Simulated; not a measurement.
# The cost of calculations on Ba7Zr8SbO23

The system is a supercell of composition Ba7Zr8SbO23 with a charge of −1 per cell. A run at the r²SCAN level (39 atoms, 1×1×1 shifted k mesh) needed 47 s, on 2 threads of an AMD EPYC 7R13 (Zen 3). Every run below took under a minute.

Starting cell: 39 atoms, edges of 8.362 Å, angles of 90°, 14.99 Å³ per atom. Relaxation of the atoms, computed with an electronic-structure code. Further output: populations. Settings: plane waves to 420 eV with PAW; a 1×1×1 shifted k mesh; no spin polarisation; symmetry off. PBEsol took 31 s on one NVIDIA H100 GPU and 2 threads of an AMD EPYC 7R13 (Zen 3). Result: gap 1.10 eV.

Cell: 39 atoms, edges of 8.362 Å, angles of 90°, 14.99 Å³ per atom. Its atoms' positions may differ from those above. Single point with forces, populations, fields on a grid and analysis of states, computed with an electronic-structure code. Settings: plane waves to 500 eV with PAW; a 1×1×1 shifted k mesh; no spin polarisation; symmetry off. r²SCAN took 47 s on 2 threads of an AMD EPYC 7R13 (Zen 3). Result: gap 1.71 eV, largest force 0.115 eV/Å.

The r²SCAN run was launched with `dft run in.yaml --threads 2 --pin off --max-ram 20900MiB --runs-dir r --events-out ev --progress --plain`.

Each time is the wall time of a single run on a host shared with other jobs, which makes it rough. Other jobs may have used the GPU too. The program was a development build of December 2026, and later builds may differ in speed. Gaps lie between the cell's highest filled and lowest empty level on the k mesh. The 1×1×1 mesh is coarse, and a denser one would cost more. The results hold for the settings shown, and need not be converged.
